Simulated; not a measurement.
# Timings for GaGeHOCl2: HF and r²SCAN

GaGeHOCl2 has 6 atoms, and is taken here as neutral and with spin multiplicity 1. A run at the r²SCAN-D4/def2-SVP level (119 basis functions) finished in 1.7 s, on 2 threads of an Intel Xeon 6975P-C (Granite Rapids). Every run below took under ten seconds.

Neighbour distances: Ge–Cl 2.27 to 2.28 Å, Ge–O 2.06 Å, Ga–O 2.16 Å, O–H 0.96 Å. Single points, computed with an electronic-structure code. Hardware for each run: 2 threads of an Intel Xeon 6975P-C (Granite Rapids).

| Method | Basis | Energy (hartree) | HOMO–LUMO gap (eV) | Wall time | Notes |
| --- | --- | --- | --- | --- | --- |
| r²SCAN-D4 | def2-SVP (119 functions) | −4997.28431 | 4.53 | 1.7 s | no search from other starts |
| HF | STO-3G (60 functions) | −4936.31368 | – | 2.2 s |  |

No ratio is drawn from the two times, since the runs differ in settings.

The r²SCAN-D4/def2-SVP run was launched with `dft run input.yaml --threads 2 --pin off --max-ram 4350MiB --events-out events.jsonl --progress --plain --runs-dir runs`.

Each time is the wall time of a single run on a host shared with other jobs, which makes it rough. The times of the program are those of a development build of December 2026. Unless noted, its times include a search for a lower state from other starts. Results belong to these settings; their convergence is not shown here.
